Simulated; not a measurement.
# How long does r²SCAN take for CH7BOS?

CH7BOS (SMILES [BH3-][SH+]CO) has 11 atoms, and is taken here as neutral and with spin multiplicity 1. A run at the r²SCAN-D4/def2-SVP level (95 basis functions) finished in 1.7 s, on 2 threads of an Arm Neoverse V1. Every run below took under ten seconds.

Neighbour distances include: C–S 1.87 Å, B–S 2.00 Å, C–O 1.37 Å, S–H 1.34 Å. Single points, run with an electronic-structure code. Hardware for each run: 2 threads of an Arm Neoverse V1.

| Method | Basis | Energy (hartree) | Wall time | Notes |
| --- | --- | --- | --- | --- |
| r²SCAN-D4 | def2-SVP (95 functions) | −540.20747 | 1.7 s | no search from other starts |
| HF | STO-3G (31 functions) | −532.83880 | 0.14 s |  |

No cost ratio is given, since the runs differ in settings.

The r²SCAN-D4/def2-SVP run was launched with `dft run input.yaml --threads 2 --pin off --max-ram 4350MiB --events-out events.jsonl --progress --plain --runs-dir runs`.

Each time is the wall time of a single run on a host shared with other jobs, which makes it rough. The program was a development build of December 2026, and later builds may differ in speed. Unless noted, its times include a search for a lower state from other starts. Results belong to these settings; their convergence is not shown here.
